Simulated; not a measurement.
# LaIrAs: results and run times by method

The system is a periodic cell of composition LaIrAs. A run at the r²SCAN level (30 atoms, 3×3×3 k mesh) took 37 s, on 8 threads of an Arm Neoverse V2. Every run below took under a minute.

Cell: 30 atoms, space group I4_1md, edges of 9.453, 9.453 and 10.059 Å, angles of 118°, 118° and 90°, 22.39 Å³ per atom. Single point with forces, stress and fields on a grid, run with an electronic-structure code. Settings: plane waves to 420 eV with PAW; a 3×3×3 k mesh; no spin polarisation. PBE took 8.7 s on 8 threads of an AMD EPYC 9R45 (Zen 5). Result: no gap, pressure 0.0 GPa, largest force 0.012 eV/Å.

Another cell: 30 atoms, space group I4_1md, edges of 9.434, 9.434 and 10.012 Å, angles of 118.1°, 118.1° and 90°, 22.15 Å³ per atom. Single point with forces and stress, computed with an electronic-structure code. Settings: plane waves to 500 eV with PAW; a 3×3×3 k mesh; no spin polarisation. r²SCAN took 37 s on 8 threads of an Arm Neoverse V2. Result: no gap, pressure 0.0 GPa, largest force 0.019 eV/Å.

The r²SCAN run was launched with `dft run input.yaml --threads 8 --pin off --max-ram 14336MiB --backend cpu --events-out ev --progress --plain --runs-dir out`.

Times are wall-clock times, each measured once on a shared host, where other jobs can slow it. The times of the program are those of a development build of December 2026. Results belong to these settings; their convergence is not shown here.
